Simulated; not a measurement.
# How long does PBE0 take for C2F6N2P2Pt?

C2F6N2P2Pt has 13 atoms, and is taken here with a charge of −1 and with spin multiplicity 2. A run at the PBE0-D4/def2-TZVP level (424 basis functions) finished in 58 s, on 6 threads of an Intel Xeon at 2.5 GHz. Every run below took under a minute.

Neighbour distances: Pt–P 2.27 Å, Pt–C 2.00 Å, P–F 1.59 Å, C–N 1.18 Å. Single points, run with an electronic-structure code. Settings: def2-TZVP (424 functions); unrestricted; no search from other starts; core potential. Each run used 6 threads of an Intel Xeon at 2.5 GHz.

| Method | Energy (hartree) | Wall time | Notes |
| --- | --- | --- | --- |
| PBE-D4 | −1586.54787 | 20 s | started from an earlier run |
| r²SCAN-D4 | −1587.23679 | 38 s | started from an earlier run |
| PBE0-D4 | −1586.51574 | 58 s |  |

No ratio to PBE-D4 is drawn for r²SCAN-D4 or PBE0-D4, because of different settings or a start from an earlier run. The highest filled level lies above zero in at least one run, where the extra charge is then held only by the finite basis.

The PBE0-D4 run was launched with `dft run in.yaml --threads 6 --pin off --events-out ev --progress --plain --max-ram 7833MiB`.

Each time is the wall time of a single run on a shared host, where other jobs can slow it. The program was a development build of December 2026, and later builds may differ in speed. Results belong to these settings; their convergence is not shown here.
